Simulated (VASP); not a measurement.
# What PBEsol and r²SCAN cost for Be3RuN

The system is a crystal of composition Be3RuN. A run at the r²SCAN level (5 atoms, 9×9×9 k mesh) finished in 1.8 min in VASP, with 1 MPI rank on an AMD EPYC (Zen 5). Every run below took under ten minutes.

Cell: 5 atoms, space group Pm-3m, edges of 3.580 Å, angles of 90°, 9.17 Å³ per atom. Single points, run with VASP 6.6.1. Settings: a 9×9×9 k mesh.

| Method | Basis | Gap (eV) | Pressure (GPa) | Wall time | Hardware | Notes |
| --- | --- | --- | --- | --- | --- | --- |
| PBEsol+SOC | PAW (Be, N, Ru_pv), 520 eV | – | −10.9 | 8.0 min | 1 MPI rank, Intel Xeon 6975P-C (Granite Rapids) | noncollinear spin; also populations and fields on a grid |
| r²SCAN | PAW (Be, N, Ru_pv), 660 eV | none | −9.5 | 1.8 min | 1 MPI rank, AMD EPYC (Zen 5) | no spin polarisation |

No cost ratio is given, since the runs differ in hardware and settings. The time of r²SCAN includes a first step with PBE, which took 26 s.

Each step of the r²SCAN run was launched with `mpirun -np 1 vasp_std > vasp.out`.

Each time is the wall time of a single run on a shared host, where other jobs can slow it. Results belong to these settings; their convergence is not shown here.
